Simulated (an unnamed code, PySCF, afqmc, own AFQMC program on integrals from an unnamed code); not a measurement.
# How long does AFQMC/CISD take for CHO?

CHO has 3 atoms, and is taken here with a charge of +1 and with spin multiplicity 1. A run at the AFQMC/CISD/cc-pVQZ level (140 basis functions) took 3.2 min in afqmc, on one NVIDIA H100 GPU and 2 threads of an AMD EPYC 7R13 (Zen 3), building on an earlier run.

Neighbour distances: C–O 1.26 Å, O–H 0.98 Å. Single points, run with the unnamed code.

| Method | Basis | Energy (hartree) | Correlation energy (hartree) | HOMO–LUMO gap (eV) | Notes |
| --- | --- | --- | --- | --- | --- |
| BLYP | cc-pVDZ (33 functions) | −113.46475 | – | – |  |
| PBE | cc-pVDZ (33 functions) | −113.35246 | – | 4.93 |  |
| r²SCAN | cc-pVDZ (33 functions) | −113.41504 | – | – |  |
| HF | cc-pVDZ (33 functions) | −112.90613 | – | – | unrestricted |
| B3LYP | cc-pVDZ (33 functions) | −113.47768 | – | – |  |
| PBE0 | cc-pVDZ (33 functions) | −113.34872 | – | 8.03 |  |
| ωB97M-V | cc-pVDZ (33 functions) | −113.45390 | – | 13.13 |  |
| B2PLYP | cc-pVDZ (33 functions) | −113.38432 | – | – | 2 frozen orbitals |
| RPA@PBE | cc-pVDZ (33 functions) | −113.33811 | −0.45387 | – | 2 frozen orbitals |
| CCSD(T) | cc-pVDZ (33 functions) | −113.21657 | −0.31044 | – | 2 frozen orbitals |
| CCSD(T) | def2-QZVPP (144 functions) | −113.34370 | −0.39594 | – | 2 frozen orbitals |
| BCCD(T) | cc-pVDZ (33 functions) | −113.21686 | −0.31073 | – | 2 frozen orbitals |
| CCSDT(Q) | cc-pVDZ (33 functions) | −113.21840 | −0.31227 | – | 2 frozen orbitals |
| CCSDTQ | cc-pVDZ (33 functions) | −113.21824 | −0.31211 | – | 2 frozen orbitals |

No ratio to PBE/cc-pVDZ is drawn for the higher levels, because of different hardware or settings or a very short run. CCSDTQ/cc-pVDZ lies 1.67 millihartree below CCSD(T)/cc-pVDZ.

The geometry is the same as above. Single point, computed with afqmc (an in-house AFQMC program). Settings: cc-pVQZ (140 functions); 10 correlated electrons; integrals made beforehand. AFQMC/CISD (phaseless, with the CISD trial state; statistical error 0.18 millihartree; time includes a release of the constraint) took 3.2 min on one NVIDIA H100 GPU and 2 threads of an AMD EPYC 7R13 (Zen 3). Result: energy −113.34431 hartree.

Another geometry was used too. Neighbour distances: C–O 1.16 Å, O–H 1.00 Å. Single points, computed with PySCF 2.14.0 (with in-house routines).

| Method | Basis | Energy (hartree) | Correlation energy (hartree) | HOMO–LUMO gap (eV) | Notes |
| --- | --- | --- | --- | --- | --- |
| BP86-D3(BJ) | def2-TZVP (68 functions) | −113.53201 | – | 6.46 | density fitting |
| M06-L | def2-TZVP (68 functions) | −113.51993 | – | 7.17 | density fitting |
| HF | ma-def2-TZVP (76 functions) | −112.96366 | – | 18.79 | density fitting |
| B3LYP-D3(BJ) | def2-TZVP (68 functions) | −113.53508 | – | 8.93 | density fitting |
| MP2 | ma-def2-TZVP (76 functions) | −113.30108 | −0.33736 | – | 2 frozen orbitals |
| CCSD(T) | ma-def2-TZVP (76 functions) | −113.32925 | −0.36553 | – | 2 frozen orbitals |

No ratio to BP86-D3(BJ)/def2-TZVP is drawn for the higher levels, because of different hardware or settings or a very short run. MP2/ma-def2-TZVP gives 92 % of the correlation energy of CCSD(T)/ma-def2-TZVP.

The AFQMC/CISD/cc-pVQZ run was launched with `afqmc ham --method phaseless --trial cisd --walkers 400 --populations 10 --least-time 60 --time-step 0.005 --steps-per-block 50 --equilibration-blocks 28 --max-blocks 4000 --target-error 0.00019 --factor-cut 1e-05 --seed 3201 --release-times 0.24,0.51,0.99,1.62,2.4 --release-step 0.03 --release-every 3 --taylor-order 6`.

Times are wall-clock times, each measured once on a shared host, where other jobs can slow it. Other jobs may have used the GPU too. Results belong to these settings; their convergence is not shown here.
